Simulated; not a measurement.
# What r²SCAN and CCSD(T) cost for CH3GeInO

CH3GeInO has 7 atoms, and is taken here as neutral and with spin multiplicity 1. A run at the CCSD(T)/def2-SVP level (101 basis functions) needed 12 s, on 2 threads of an Arm Neoverse V1. Every run below took under a minute.

Neighbour distances include: In–Ge 3.18 Å, In–O 2.41 Å, In–C 2.44 Å, Ge–O 1.91 Å. Single points, computed with an electronic-structure code. Settings: core potential. Hardware for each run: 2 threads of an Arm Neoverse V1.

| Method | Basis | Energy (hartree) | Correlation energy (hartree) | HOMO–LUMO gap (eV) | Dipole (D) | Wall time | Notes |
| --- | --- | --- | --- | --- | --- | --- | --- |
| PBE0 | def2-TZVPD (214 functions) | −2381.95834 | – | 3.74 | 1.11 | 9.9 s | also forces |
| MP2 | def2-TZVPP (202 functions) | −2380.05083 | −0.93027 | – | – | 7.2 s | 15 frozen orbitals |
| CCSD(T) | def2-SVP (101 functions) | −2379.37492 | −0.66327 | – | – | 12 s | 15 frozen orbitals |

No ratio to PBE0/def2-TZVPD is drawn for MP2/def2-TZVPP or CCSD(T)/def2-SVP, since the runs differ in settings.

Another geometry was used too. Neighbour distances include: In–Ge 3.24 Å, In–O 2.42 Å, In–C 2.52 Å, Ge–O 1.98 Å. Single point, run with an electronic-structure code. Settings: def2-SVP (101 functions); no search from other starts; core potential. r²SCAN-D4 took 2.2 s on 2 threads of an Arm Neoverse V1. Result: energy −2381.94514 hartree.

The CCSD(T)/def2-SVP run was launched with `dft run input.yaml --threads 2 --pin off --max-ram 4350MiB --events-out events.jsonl --progress --plain --runs-dir runs`.

Times are wall-clock times, each measured once on a shared host, where other jobs can slow it. The program was a development build of December 2026, and later builds may differ in speed. Unless noted, its times include a search for a lower state from other starts. Results belong to these settings; their convergence is not shown here.
